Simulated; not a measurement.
# What PBE and PBE0 cost for C12H11F5OS

C12H11F5OS (SMILES CC(=O)SCCCCc1c(F)c(F)c(F)c(F)c1F) has 30 atoms, and is taken here as neutral and with spin multiplicity 3, which need not be its ground state. A run at the PBE0-D4/def2-TZVP level (661 basis functions) took 10 s, on one NVIDIA H100 GPU and 2 threads of an AMD EPYC 7R13 (Zen 3). Every run below took under a minute.

Neighbour distances include: C–S 1.81 to 1.83 Å, C–F 1.33 to 1.34 Å, C–O 1.22 Å, C–C 1.40 to 1.54 Å. Single points, run with an electronic-structure code. Settings: unrestricted; density fitting. Each run used one NVIDIA H100 GPU and 2 threads of an AMD EPYC 7R13 (Zen 3).

| Method | Basis | Energy (hartree) | Wall time | Notes |
| --- | --- | --- | --- | --- |
| PBE-D4 | def2-TZVP (661 functions) | −1435.52732 | 8.0 s | no search from other starts; started from an earlier run |
| revPBE | cc-pVTZ-DK (728 functions) | −1438.12419 | 34 s |  |
| PBE0-D4 | def2-TZVP (661 functions) | −1435.57905 | 10 s | no search from other starts |

No ratio to PBE-D4/def2-TZVP is drawn for PBE0-D4/def2-TZVP, since the runs differ in settings.

The PBE0-D4/def2-TZVP run was launched with `dft run in.yaml --threads 2 --pin off --events-out ev --progress --plain --max-ram 32768MiB --backend cuda --devices 0, --max-vram 18GiB`.

Times are wall-clock times, each measured once on a host shared with other jobs, which makes it rough. Other jobs may have used the GPU too. The times of the program are those of a development build of December 2026. Unless noted, its times include a search for a lower state from other starts. Results belong to these settings; their convergence is not shown here.
